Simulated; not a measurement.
# Timings for In2H2F4: HF and r²SCAN

In2H2F4 has 8 atoms, and is taken here as neutral and with spin multiplicity 1. A run at the r²SCAN-D4/def2-SVP level (118 basis functions) needed 2.0 s, on 2 threads of an Intel Xeon Platinum 8375C (Ice Lake).

Neighbour distances: In–F 2.44 Å, F–H 0.99 to 1.06 Å. No bond of normal length joins its 5 pieces, which come within 1.22 Å. Single points, run with an electronic-structure code. Hardware for each run: 2 threads of an Intel Xeon Platinum 8375C (Ice Lake).

| Method | Basis | Energy (hartree) | HOMO–LUMO gap (eV) | Wall time | Notes |
| --- | --- | --- | --- | --- | --- |
| r²SCAN-D4 | def2-SVP (118 functions) | −780.67699 | 5.01 | 2.0 s | no search from other starts; core potential |
| HF | STO-3G (76 functions) | −11758.91542 | – | 1.4 s |  |

No ratio is drawn from the two times, since the runs differ in settings.

The r²SCAN-D4/def2-SVP run was launched with `dft run input.yaml --threads 2 --pin off --max-ram 5220MiB --events-out events.jsonl --progress --plain --runs-dir runs`.

Each time is the wall time of a single run on a host shared with other jobs, which makes it rough. The program was a development build of December 2026, and later builds may differ in speed. Unless noted, its times include a search for a lower state from other starts. Results belong to these settings; their convergence is not shown here.
